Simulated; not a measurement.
# BeS at 2 levels of theory: results, times and hardware

The system is a crystal of composition BeS. A relaxation of cell and atoms at the r²SCAN+rVV10 level (4 atoms, 8×8×6 k mesh) finished in 1.7 min, on 2 threads of an AMD EPYC 7R13 (Zen 3). Every run below took under five minutes.

Starting cell: 4 atoms, space group C2/m, edges of 6.461, 6.461 and 3.926 Å, angles of 95.4°, 95.4° and 30.8°, 20.90 Å³ per atom. Relaxation of cell and atoms, computed with an electronic-structure code. Settings: plane waves to 500 eV with PAW; an 8×8×6 k mesh; no spin polarisation. r²SCAN+rVV10 took 1.7 min on 2 threads of an AMD EPYC 7R13 (Zen 3). Result: relaxed volume 20.26 Å³/atom, gap 3.78 eV.

Starting cell: 4 atoms, space group C2/m, edges of 4.922, 4.922 and 4.041 Å, angles of 108.7°, 108.7° and 38.8°, 14.44 Å³ per atom. Relaxation of cell and atoms, computed with an electronic-structure code. Settings: plane waves to 420 eV with PAW; an 8×8×6 k mesh; no spin polarisation. PBEsol took 48 s on 2 threads of an AMD EPYC 7R13 (Zen 3). Result: relaxed volume 20.90 Å³/atom, gap 3.28 eV.

The r²SCAN+rVV10 run was launched with `dft run input.yaml --threads 2 --pin off --max-ram 29491MiB --backend cpu --events-out ev --progress --plain --runs-dir out`.

Times are wall-clock times, each measured once on a host shared with other jobs, which makes it rough. The program was a development build of December 2026, and later builds may differ in speed. Gaps are read on the k mesh, which can miss the band edges. Results belong to these settings; their convergence is not shown here.
